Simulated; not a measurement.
# The cost of calculations on C12H16W

C12H16W has 29 atoms, and is taken here as neutral and with spin multiplicity 3, which need not be its ground state. A run at the RPA@PBE/def2-TZVP level (508 basis functions) took 9.5 s, on one NVIDIA H100 GPU and 2 threads of an AMD EPYC 7R13 (Zen 3), building on an earlier run. Every run below took under a minute.

Neighbour distances: W–C 2.22 to 2.92 Å, C–C 1.40 to 1.50 Å, W–H 1.72 to 1.75 Å, C–H 1.10 to 1.11 Å. Single points, computed with an electronic-structure code. Settings: def2-TZVP (508 functions); unrestricted; no search from other starts; core potential; started from an earlier run. Each run used one NVIDIA H100 GPU and 2 threads of an AMD EPYC 7R13 (Zen 3).

| Method | Energy (hartree) | Correlation energy (hartree) | Wall time | Notes |
| --- | --- | --- | --- | --- |
| PBE-D4 | −533.58363 | – | 5.5 s | density fitting |
| revPBE-D4 | −534.16969 | – | 9.5 s | density fitting |
| r²SCAN-D4 | −533.90490 | – | 8.0 s | density fitting |
| CAM-B3LYP-D4 | −533.81287 | – | 10 s | density fitting |
| LC-ωPBE | −533.82101 | – | 6.5 s | density fitting |
| PBE0-D4 | −533.58949 | – | 6.5 s | density fitting |
| MP2 | −532.58267 | −2.37444 | 9.0 s | 12 frozen orbitals |
| RPA@PBE | −533.74999 | −3.67915 | 9.5 s | 12 frozen orbitals |

No ratio to PBE-D4 is drawn for the higher levels, because of different settings or a start from an earlier run.

The RPA@PBE run was launched with `dft run in.yaml --threads 2 --pin off --events-out ev --progress --plain --max-ram 32768MiB --backend cuda --devices 0, --max-vram 18GiB`.

Times are wall-clock times, each measured once on a shared host, where other jobs can slow it. Other jobs may have used the GPU too. The times of the program are those of a development build of December 2026. The results hold for the settings shown, and need not be converged.
